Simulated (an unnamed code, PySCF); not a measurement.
# C5H2FNO: results and run times by method

C5H2FNO (SMILES C#Cc1ncc(F)o1) has 10 atoms, and is taken here as neutral and with spin multiplicity 1.

Neighbour distances include: C–F 1.32 Å, C–O 1.34 to 1.36 Å, C–N 1.30 to 1.36 Å, C–C 1.20 to 1.40 Å. Single points, run with the unnamed code. Each one ran with 2 threads of an Intel Xeon Platinum 8488C (Sapphire Rapids).

| Method | Basis | Energy (hartree) | Wall time | Notes |
| --- | --- | --- | --- | --- |
| r²SCAN-D4 | def2-SVP (122 functions) | −420.91312 | 1.6 s | no search from other starts |
| HF | STO-3G (42 functions) | −413.69229 | 0.24 s |  |

No cost ratio is given, since the runs differ in settings.

Neighbour distances include: C–F 1.32 Å, C–O 1.34 to 1.36 Å, C–N 1.30 to 1.36 Å, C–C 1.20 to 1.40 Å. NMR calculation with field gradients, run with PySCF 2.14.0 (with in-house routines). Settings: pcSseg-1 (146 functions); density fitting; PBE0. Result: mean C shielding 70.2 ppm, mean H shielding 26.98 ppm, HOMO–LUMO gap 5.75 eV.

The r²SCAN-D4/def2-SVP run was launched with `dft run input.yaml --threads 2 --pin off --max-ram 4350MiB --events-out events.jsonl --progress --plain --runs-dir runs`.

Times are wall-clock times, each measured once on a host shared with other jobs, which makes it rough. The times of the unnamed code are those of a development build of December 2026. Unless noted, its times include a search for a lower state from other starts. The results hold for the settings shown, and need not be converged.
